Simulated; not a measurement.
# The cost of calculations on Li15Nb17O48

The system is a supercell of composition Li15Nb17O48 with a charge of +2 per cell. A run at the HSE06 level (80 atoms, 1×1×1 k mesh) took 88 s, on 8 threads of an Arm Neoverse V2, building on an earlier run.

Cell: 80 atoms, edges of 11.101 Å, angles of 55.7°, 10.90 Å³ per atom. Single points with forces, computed with an electronic-structure code. Settings: a 1×1×1 k mesh; no spin polarisation. Each one ran with 8 threads of an Arm Neoverse V2.
- PBE (plane waves to 420 eV with PAW (an earlier set); started from an earlier run): 2.8 s; gap 0.57 eV, largest force 0.016 eV/Å
- r²SCAN (plane waves to 500 eV with PAW (an earlier set)): 11 s; gap 0.70 eV, largest force 0.242 eV/Å
- HSE06 (plane waves to 420 eV with PAW (an earlier set); started from an earlier run; also populations and analysis of states): 88 s; gap 1.25 eV, largest force 0.776 eV/Å

No ratio to PBE is drawn for r²SCAN or HSE06, since the runs differ in settings. From PBE to HSE06 the gap goes from 0.57 to 1.25 eV.

The HSE06 run was launched with `dft run input.yaml --threads 8 --pin off --max-ram 18841MiB --backend cpu --events-out ev --progress --plain --runs-dir out`.

Each time is the wall time of a single run on a shared host, where other jobs can slow it. The times of the program are those of a development build of December 2026. Gaps lie between the cell's highest filled and lowest empty level on the k mesh. The 1×1×1 mesh is coarse, and a denser one would cost more. The results hold for the settings shown, and need not be converged.
